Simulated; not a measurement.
# How long does PBE0 take for K4H5?

K4H5 has 9 atoms, and is taken here as neutral and with spin multiplicity 2. A run at the PBE0-D4/def2-TZVPD level (189 basis functions) took 9.0 s, on 4 threads of an Arm Neoverse V2, building on an earlier run. Every run below took under a minute.

Neighbour distances: K–K 3.76 to 3.78 Å, K–H 2.59 to 2.66 Å. Single points, run with an electronic-structure code. Settings: def2-TZVPD (189 functions); unrestricted; no search from other starts; started from an earlier run. Hardware for each run: 4 threads of an Arm Neoverse V2.
- PBE-D4: 7.0 s; energy −2401.69819 hartree
- r²SCAN-D4: 16 s; energy −2402.42757 hartree
- PBE0-D4: 9.0 s; energy −2401.87657 hartree

No ratio to PBE-D4 is drawn for r²SCAN-D4 or PBE0-D4, because of a start from an earlier run.

The PBE0-D4 run was launched with `dft run in.yaml --threads 4 --pin off --events-out ev --progress --plain --max-ram 3916MiB`.

Times are wall-clock times, each measured once on a shared host, where other jobs can slow it. The times of the program are those of a development build of December 2026. The results hold for the settings shown, and need not be converged.
